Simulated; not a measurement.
# The cost of calculations on CHBK

CHBK (SMILES [B+]=[CH][K]) has 4 atoms, and is taken here with a charge of +1 and with spin multiplicity 1. A run at the r²SCAN-D4/def2-SVP level (57 basis functions) took 2.2 s, on 1 thread of an Arm Neoverse V1. Every run below took under ten seconds.

Neighbour distances: K–C 3.39 Å, B–C 1.31 Å, C–H 1.06 Å. Single points, run with an electronic-structure code. Each run used 1 thread of an Arm Neoverse V1.

| Method | Basis | Energy (hartree) | Wall time | Notes |
| --- | --- | --- | --- | --- |
| r²SCAN-D4 | def2-SVP (57 functions) | −662.83666 | 2.2 s | no search from other starts |
| HF | STO-3G (24 functions) | −655.03747 | 0.16 s |  |

No cost ratio is given, since the runs differ in settings.

The r²SCAN-D4/def2-SVP run was launched with `dft run input.yaml --threads 1 --pin off --max-ram 2610MiB --events-out events.jsonl --progress --plain --runs-dir runs`.

Each time is the wall time of a single run on a host shared with other jobs, which makes it rough. The program was a development build of December 2026, and later builds may differ in speed. Unless noted, its times include a search for a lower state from other starts. The results hold for the settings shown, and need not be converged.
